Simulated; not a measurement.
What HF and r²SCAN cost for GaSiNH3

GaSiNH3 has 6 atoms, and is taken here as neutral and with spin multiplicity 2. A run at the r²SCAN-D4/def2-SVP level (79 basis functions) needed 9.6 s, on 1 thread of an AMD EPYC (Zen 3). Every run below took under a minute.

Neighbour distances: Ga–N 2.09 Å, Si–N 1.66 Å, Si–H 1.49 Å, N–H 1.02 Å. No bond of normal length joins GaSiNH2 and H, which come within 1.98 Å. Single points, run with an electronic-structure code. Settings: unrestricted. Each one ran with 1 thread of an AMD EPYC (Zen 3).

Method     Basis                    Energy (hartree)  Wall time  Notes
r²SCAN-D4  def2-SVP (79 functions)  −2270.37082       9.6 s      no search from other starts
HF         STO-3G (35 functions)    −2241.96806       17 s

No ratio is drawn from the two times, since the runs differ in settings.

The r²SCAN-D4/def2-SVP run was launched with:
    dft run input.yaml --threads 1 --pin off --max-ram 2610MiB --events-out events.jsonl --progress --plain --runs-dir runs

Times are wall-clock times, each measured once on a host shared with other jobs, which makes it rough. The times of the program are those of a development build of December 2026. Unless noted, its times include a search for a lower state from other starts. Results belong to these settings; their convergence is not shown here.
